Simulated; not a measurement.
MgGa15P15O: results and run times by method

The system is a supercell of composition MgGa15P15O. A run at the HSE06 level (32 atoms, 1×1×1 shifted k mesh) took 10 s, on one NVIDIA H100 GPU and 2 threads of an AMD EPYC 7R13 (Zen 3), building on an earlier run.

Cell: 32 atoms, edges of 9.442 Å, angles of 109.5°, 20.25 Å³ per atom. Single points with forces, run with an electronic-structure code. Settings: a 1×1×1 shifted k mesh; no spin polarisation. Each one ran with one NVIDIA H100 GPU and 2 threads of an AMD EPYC 7R13 (Zen 3).

Method  Basis                         Gap (eV)  Largest force (eV/Å)  Wall time  Notes
LDA     PAW (an earlier set), 420 eV  1.10      0.181                 2.1 s
PBE     PAW (an earlier set), 550 eV  1.24      0.030                 2.4 s
r²SCAN  PAW (an earlier set), 500 eV  1.53      0.153                 2.3 s
HSE06   PAW (an earlier set), 420 eV  2.08      0.097                 10 s       started from an earlier run; also populations and analysis of states

No ratio to PBE is drawn for r²SCAN or HSE06, since the runs differ in settings. The gap is 0.98 eV wider with HSE06 than with LDA. At one k point in this cell, the results of HSE06 may be off.

Each time is the wall time of a single run on a shared host, where other jobs can slow it. Other jobs may have used the GPU too. The times of the program are those of a development build of December 2026. Gaps lie between the cell's highest filled and lowest empty level on the k mesh. The 1×1×1 mesh is coarse, and a denser one would cost more. The results hold for the settings shown, and need not be converged.
